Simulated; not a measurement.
# Timings for Sn3H8: PBE, PBE0 and more

Sn3H8 has 11 atoms, and is taken here with a charge of −1 and with spin multiplicity 2. A run at the PBE0-D4/def2-TZVPD level (240 basis functions) finished in 19 s, on 4 threads of an Arm Neoverse V2, building on an earlier run.

Neighbour distances: Sn–Sn 2.78 Å, Sn–H 1.71 to 1.72 Å. Single points, run with an electronic-structure code. Settings: def2-TZVPD (240 functions); unrestricted; no search from other starts; core potential; started from an earlier run. Each one ran with 4 threads of an Arm Neoverse V2.

| Method | Energy (hartree) | Wall time |
| --- | --- | --- |
| PBE-D4 | −647.66538 | 8.5 s |
| r²SCAN-D4 | −647.92085 | 20 s |
| PBE0-D4 | −647.69972 | 19 s |

No ratio to PBE-D4 is drawn for r²SCAN-D4 or PBE0-D4, because of a start from an earlier run. The highest filled level lies above zero in at least one run, where the extra charge is then held only by the finite basis.

The PBE0-D4 run was launched with `dft run in.yaml --threads 4 --pin off --events-out ev --progress --plain --max-ram 3916MiB`.

Each time is the wall time of a single run on a host shared with other jobs, which makes it rough. The program was a development build of December 2026, and later builds may differ in speed. Results belong to these settings; their convergence is not shown here.
